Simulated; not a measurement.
# What PBE and B3LYP cost for Ru3Al2

Ru3Al2 has 5 atoms, and is taken here as neutral and with spin multiplicity 5, which need not be its ground state. A run at the B3LYP-D4/def2-TZVP level (194 basis functions) needed 39 s, on 4 threads of an Arm Neoverse V1, building on an earlier run. Every run below took under five minutes.

Neighbour distances: Ru–Ru 2.36 to 3.63 Å, Ru–Al 2.40 to 2.65 Å, Al–Al 2.78 Å. Single points, computed with an electronic-structure code. Settings: unrestricted; no search from other starts. Each one ran with 4 threads of an Arm Neoverse V1.

| Method | Basis | Energy (hartree) | Wall time | Notes |
| --- | --- | --- | --- | --- |
| PBE-D4 | def2-TZVP (194 functions) | −769.49545 | 22 s | core potential; started from an earlier run |
| r²SCAN-D4 | def2-TZVP (194 functions) | −769.70661 | 68 s | core potential; started from an earlier run |
| HF | STO-3G (99 functions) | −13671.08260 | 21 s |  |
| B3LYP-D4 | def2-TZVP (194 functions) | −769.73790 | 39 s | core potential; started from an earlier run |
| PBE0-D4 | def2-TZVP (194 functions) | −769.33347 | 43 s | core potential; started from an earlier run |
| r²SCANh-D4 | def2-TZVP (194 functions) | −769.61283 | 98 s | core potential; started from an earlier run |

No ratio to PBE-D4/def2-TZVP is drawn for the higher levels, because of a start from an earlier run. ⟨S²⟩ of the unrestricted determinant reaches 12.04, against 6.00 for a pure spin state.

The B3LYP-D4/def2-TZVP run was launched with `dft run in.yaml --threads 4 --pin off --events-out ev --progress --plain --max-ram 4787MiB`.

Each time is the wall time of a single run on a shared host, where other jobs can slow it. The times of the program are those of a development build of December 2026. The results hold for the settings shown, and need not be converged.
